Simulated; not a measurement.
How long does CCSD(T) take for HSO2F?

HSO2F (SMILES F.O=S=O) has 5 atoms, and is taken here as neutral and with spin multiplicity 1. A run at the CCSD(T)/def2-TZVPPD level (188 basis functions) finished in 70 s, on 2 threads of an Arm Neoverse V1.

Neighbour distances: S–O 1.43 to 1.44 Å, F–H 0.93 Å. No bond of normal length joins HF and SO2, which come within 1.84 Å. Single points, computed with an electronic-structure code. Hardware for each run: 2 threads of an Arm Neoverse V1.

Method     Basis                        Energy (hartree)  Correlation energy (hartree)  HOMO–LUMO gap (eV)  Wall time  Notes
PBE-D4     def2-TZVPPD (188 functions)  −648.81020        –                             –                   1.8 s
revPBE-D4  def2-TZVPPD (188 functions)  −649.07721        –                             –                   1.8 s
B97M-V     def2-TZVPPD (188 functions)  −649.02150        –                             –                   7.0 s
r²SCAN-D4  def2-TZVPPD (188 functions)  −649.07436        –                             –                   3.7 s
HF         STO-3G (25 functions)        −639.18558        –                             –                   0.10 s
B3LYP-D4   def2-TZVPPD (188 functions)  −649.23131        –                             –                   2.9 s
HSE06-D4   def2-TZVPPD (188 functions)  −648.80194        –                             –                   2.9 s
PBE0-D4    def2-TZVPPD (188 functions)  −648.81935        –                             6.20                3.0 s
B2PLYP     def2-TZVPPD (188 functions)  −648.94827        –                             –                   4.5 s      8 frozen orbitals
MP2        def2-QZVPPD (310 functions)  −648.40802        −1.00820                      –                   12 s       8 frozen orbitals
CCSD(T)    def2-TZVPPD (188 functions)  −648.34692        −0.97017                      –                   70 s       8 frozen orbitals

At the same numerical settings on the same kind of machine, PBE0-D4/def2-TZVPPD took about 1.7 times as long as PBE-D4/def2-TZVPPD, B2PLYP/def2-TZVPPD about 2.6 times and CCSD(T)/def2-TZVPPD about 40 times. No ratio to PBE-D4/def2-TZVPPD is drawn for MP2/def2-QZVPPD, since the runs differ in settings.

The CCSD(T)/def2-TZVPPD run was launched with:
    dft run in.yaml --threads 2 --pin off --events-out ev --progress --plain --max-ram 5222MiB

Each time is the wall time of a single run on a host shared with other jobs, which makes it rough. The program was a development build of December 2026, and later builds may differ in speed. Unless noted, its times include a search for a lower state from other starts. Results belong to these settings; their convergence is not shown here.
